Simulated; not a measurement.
How long does CCSD(T) take for C4H5FO2?

C4H5FO2 (SMILES O=CC1CC(F)O1) has 12 atoms, and is taken here as neutral and with spin multiplicity 1. A run at the CCSD(T)/def2-SVP level (123 basis functions) needed 52 s, on 2 threads of an Intel Xeon at 2.5 GHz (Skylake/Cascade Lake). Every run below took under a minute.

Neighbour distances: C–F 1.37 Å, C–O 1.20 to 1.45 Å, C–C 1.52 to 1.53 Å, C–H 1.10 to 1.12 Å. Single points, computed with an electronic-structure code. Hardware for each run: 2 threads of an Intel Xeon at 2.5 GHz (Skylake/Cascade Lake).

Method   Basis                       Energy (hartree)  Correlation energy (hartree)  Wall time  Notes
MP2      def2-TZVPP (287 functions)  −405.01785        −1.35195                      30 s       7 frozen orbitals
CCSD(T)  def2-SVP (123 functions)    −404.33300        −1.14873                      52 s       7 frozen orbitals

No ratio is drawn from the two times, since the runs differ in settings.

Another geometry was used too. Neighbour distances: C–F 1.37 Å, C–O 1.20 to 1.44 Å, C–C 1.51 to 1.54 Å, C–H 1.09 to 1.11 Å. Single point, run with an electronic-structure code. Settings: def2-SVP (123 functions); no search from other starts. r²SCAN-D4 took 4.2 s on 2 threads of an Intel Xeon at 2.5 GHz (Skylake/Cascade Lake). Result: energy −405.15802 hartree, HOMO–LUMO gap 4.26 eV.

The CCSD(T)/def2-SVP run was launched with:
    dft run input.yaml --threads 2 --pin off --max-ram 5220MiB --events-out events.jsonl --progress --plain --runs-dir runs

Each time is the wall time of a single run on a shared host, where other jobs can slow it. The times of the program are those of a development build of December 2026. Unless noted, its times include a search for a lower state from other starts. Results belong to these settings; their convergence is not shown here.
